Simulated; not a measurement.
# What PBE and CCSD(T) cost for H5O2

H5O2 has 7 atoms, and is taken here with a charge of +1 and with spin multiplicity 1. A run at the CCSD(T)/def2-TZVPP level (132 basis functions) finished in 16 s, on 2 threads of an AMD EPYC 7R43 (Zen 3). Every run below took under a minute.

Neighbour distances at the start: O–H 0.96 to 1.19 Å. Geometry optimisations, computed with an electronic-structure code. Settings: def2-TZVPP (132 functions). Each run used 2 threads of an Intel Xeon at 2.5 GHz (Skylake/Cascade Lake).

| Method | Energy (hartree) | Correlation energy (hartree) | Wall time | Notes |
| --- | --- | --- | --- | --- |
| PBE-D4 | −153.09823 | – | 19 s |  |
| r²SCAN-D4 | −153.18400 | – | 27 s |  |
| B3LYP-D4 | −153.26821 | – | 18 s |  |
| B2PLYP | −153.15868 | – | 56 s | 2 frozen orbitals |
| MP2 | −152.97866 | −0.52558 | 36 s | 2 frozen orbitals |

No ratio to PBE-D4 is drawn for the higher levels, because of different settings or possibly different numbers of steps.

Another geometry was used too. Neighbour distances: O–H 0.97 to 1.19 Å. Single points, run with an electronic-structure code. Settings: def2-TZVPP (132 functions). Each one ran with 2 threads of an AMD EPYC 7R43 (Zen 3).

| Method | Energy (hartree) | Correlation energy (hartree) | Wall time | Notes |
| --- | --- | --- | --- | --- |
| PBE-D4 | −153.09771 | – | 1.6 s |  |
| CCSD(T) | −153.00645 | −0.55312 | 16 s | 2 frozen orbitals |

With matching settings and hardware, CCSD(T) took about 9.9 times as long as PBE-D4.

The CCSD(T) run was launched with `dft run in.yaml --threads 2 --pin off --events-out ev --progress --plain --max-ram 5222MiB`.

Each time is the wall time of a single run on a shared host, where other jobs can slow it. The times of the program are those of a development build of December 2026. Unless noted, its times include a search for a lower state from other starts. The results hold for the settings shown, and need not be converged.
